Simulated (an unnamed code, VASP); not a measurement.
OF2 at 2 levels of theory: results, times and hardware

The system is a crystal of composition OF2. A relaxation of cell and atoms at the r²SCAN+rVV10 level (6 atoms, 6×6×6 k mesh) needed 70 s in the unnamed code, on 2 threads of an Intel Xeon 6975P-C (Granite Rapids).

Starting cell: 6 atoms, space group Cmmm, edges of 5.159 Å, angles of 115.4°, 91.8° and 122.7°, 16.33 Å³ per atom. Relaxation of cell and atoms, run with the unnamed code. Further output: fields on a grid. Settings: plane waves to 500 eV with PAW; a 6×6×6 k mesh; no spin polarisation. r²SCAN+rVV10 took 70 s on 2 threads of an Intel Xeon 6975P-C (Granite Rapids). Result: relaxed volume 11.77 Å³/atom, gap 1.14 eV.

The cell is the same as at the start above. Single point with forces and stress, computed with VASP 6.6.1. Settings: plane waves to 520 eV with PAW (F, O); a 6×6×6 k mesh; no spin polarisation; PBEsol. Result: gap 0.58 eV, pressure −0.2 GPa, largest force 0.034 eV/Å.

The r²SCAN+rVV10 run was launched with:
    dft run input.yaml --threads 2 --pin off --max-ram 2211MiB --backend cpu --events-out ev --progress --plain --runs-dir out

Each time is the wall time of a single run on a host shared with other jobs, which makes it rough. The times of the unnamed code are those of a development build of December 2026. Gaps are read on the k mesh, which can miss the band edges. Results belong to these settings; their convergence is not shown here.
